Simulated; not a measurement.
# The cost of calculations on BSiH2F

BSiH2F (SMILES FB=[SiH2]) has 5 atoms, and is taken here as neutral and with spin multiplicity 1. A run at the CCSD(T)/def2-TZVPP level (132 basis functions) took 14 s, on 1 thread of an Intel Xeon Platinum 8259CL (Cascade Lake). Every run below took under a minute.

Neighbour distances: B–Si 1.93 Å, B–F 1.27 Å, Si–H 1.51 Å. Single points, run with an electronic-structure code. Hardware for each run: 1 thread of an Intel Xeon Platinum 8259CL (Cascade Lake).

| Method | Basis | Energy (hartree) | Correlation energy (hartree) | HOMO–LUMO gap (eV) | Dipole (D) | Wall time | Notes |
| --- | --- | --- | --- | --- | --- | --- | --- |
| PBE0 | def2-TZVPD (138 functions) | −415.15068 | – | 4.41 | 1.58 | 3.9 s | also forces |
| CCSD(T) | def2-TZVPP (132 functions) | −414.73972 | −0.50497 | – | – | 14 s | 7 frozen orbitals |

No ratio is drawn from the two times, since the runs differ in settings.

Another geometry was used too. Neighbour distances: B–Si 1.84 Å, B–F 1.31 Å, Si–H 1.46 Å. Single point, run with an electronic-structure code. Settings: def2-SVP (56 functions); no search from other starts. r²SCAN-D4 took 2.1 s on 1 thread of an Intel Xeon Platinum 8259CL (Cascade Lake). Result: energy −415.04949 hartree, HOMO–LUMO gap 2.03 eV.

The CCSD(T)/def2-TZVPP run was launched with `dft run input.yaml --threads 1 --pin off --max-ram 2610MiB --events-out events.jsonl --progress --plain --runs-dir runs`.

Times are wall-clock times, each measured once on a host shared with other jobs, which makes it rough. The program was a development build of December 2026, and later builds may differ in speed. Unless noted, its times include a search for a lower state from other starts. The results hold for the settings shown, and need not be converged.
